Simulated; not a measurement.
# C6H16GeO: results and run times by method

C6H16GeO has 24 atoms, and is taken here as neutral and with spin multiplicity 3, which need not be its ground state. A run at the PBE0-D4/def2-TZVP level (361 basis functions) took 7.5 s, on one NVIDIA H100 GPU and 2 threads of an AMD EPYC 7R13 (Zen 3). Every run below took under ten seconds.

Neighbour distances include: Ge–O 1.82 Å, Ge–C 1.96 to 1.97 Å, C–O 1.42 Å, C–C 1.53 Å. Single points, computed with an electronic-structure code. Settings: def2-TZVP (361 functions); unrestricted; no search from other starts. Each run used one NVIDIA H100 GPU and 2 threads of an AMD EPYC 7R13 (Zen 3).
- PBE-D4 (started from an earlier run): 4.1 s; energy −2389.71654 hartree
- r²SCAN-D4 (started from an earlier run): 5.5 s; energy −2390.23271 hartree
- PBE0-D4: 7.5 s; energy −2389.79298 hartree

No ratio to PBE-D4 is drawn for r²SCAN-D4 or PBE0-D4, because of different settings or a start from an earlier run.

The PBE0-D4 run was launched with `dft run in.yaml --threads 2 --pin off --events-out ev --progress --plain --max-ram 31744MiB --backend cuda --devices 0, --max-vram 18GiB`.

Times are wall-clock times, each measured once on a host shared with other jobs, which makes it rough. Other jobs may have used the GPU too. The program was a development build of December 2026, and later builds may differ in speed. Results belong to these settings; their convergence is not shown here.
